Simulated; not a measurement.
Timings for CH4AlBrO: PBE, CCSD(T) and more

CH4AlBrO has 8 atoms, and is taken here as neutral and with spin multiplicity 1. A run at the CCSD(T)/def2-TZVPP level (208 basis functions) took 68 s, on 4 threads of an Arm Neoverse V2.

Neighbour distances include: Al–Br 2.72 Å, C–Br 2.00 Å, Al–O 1.69 Å, Al–C 1.96 Å. Single points, run with an electronic-structure code. Each run used 4 threads of an Arm Neoverse V2.

Method     Basis                       Energy (hartree)  Correlation energy (hartree)  HOMO–LUMO gap (eV)  Dipole (D)  Wall time  Notes
PBE-D4     def2-TZVPP (208 functions)  −2931.78140       –                             4.67                2.32        1.7 s      also forces
r²SCAN-D4  def2-TZVPP (208 functions)  −2932.33672       –                             5.24                2.43        3.4 s      also forces
B3LYP-D4   def2-TZVPP (208 functions)  −2932.50305       –                             6.42                2.40        3.2 s      also forces
PBE0-D4    def2-TZVPP (208 functions)  −2931.89900       –                             6.91                –           2.0 s
ωB97X-V    def2-TZVPP (208 functions)  −2932.12450       –                             11.31               –           6.0 s
B2PLYP     def2-TZVPP (208 functions)  −2931.85387       –                             –                   –           3.5 s      16 frozen orbitals
MP2        def2-QZVPP (393 functions)  −2930.70045       −1.12700                      –                   –           14 s       16 frozen orbitals
CCSD(T)    def2-TZVPP (208 functions)  −2930.33812       −0.82695                      –                   –           68 s       16 frozen orbitals

At the same numerical settings on the same kind of machine, r²SCAN-D4/def2-TZVPP took about 2.0 times as long as PBE-D4/def2-TZVPP, and B3LYP-D4/def2-TZVPP about 1.9 times. No ratio to PBE-D4/def2-TZVPP is drawn for the other higher levels, since the runs differ in settings.

The CCSD(T)/def2-TZVPP run was launched with:
    dft run in.yaml --threads 4 --pin off --events-out ev --progress --plain --max-ram 10444MiB

Times are wall-clock times, each measured once on a shared host, where other jobs can slow it. The times of the program are those of a development build of December 2026. Unless noted, its times include a search for a lower state from other starts. The results hold for the settings shown, and need not be converged.
